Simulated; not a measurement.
# Timings for Sn4O8: PBE, PBE0 and more

Sn4O8 has 12 atoms, and is taken here as neutral and with spin multiplicity 1. A run at the PBE0-D4/def2-TZVP level (448 basis functions) finished in 12 s, on 4 threads of an AMD EPYC 9R45 (Zen 5).

Neighbour distances: Sn–Sn 3.30 to 3.44 Å, Sn–O 2.12 to 2.43 Å, O–O 1.32 to 1.55 Å. Single points, run with an electronic-structure code. Settings: def2-TZVP (448 functions); no search from other starts; core potential. Each run used 4 threads of an AMD EPYC 9R45 (Zen 5).

| Method | Energy (hartree) | HOMO–LUMO gap (eV) | Wall time | Notes |
| --- | --- | --- | --- | --- |
| PBE-D4 | −1458.67992 | 0.77 | 3.8 s | started from an earlier run |
| revPBE-D4 | −1459.29921 | 0.78 | 3.8 s | started from an earlier run |
| PBE0-D4 | −1458.59835 | 2.57 | 12 s |  |

No ratio to PBE-D4 is drawn for PBE0-D4, since the runs differ in settings.

The PBE0-D4 run was launched with `dft run in.yaml --threads 4 --pin off --events-out ev --progress --plain --max-ram 6963MiB`.

Each time is the wall time of a single run on a host shared with other jobs, which makes it rough. The program was a development build of December 2026, and later builds may differ in speed. The results hold for the settings shown, and need not be converged.
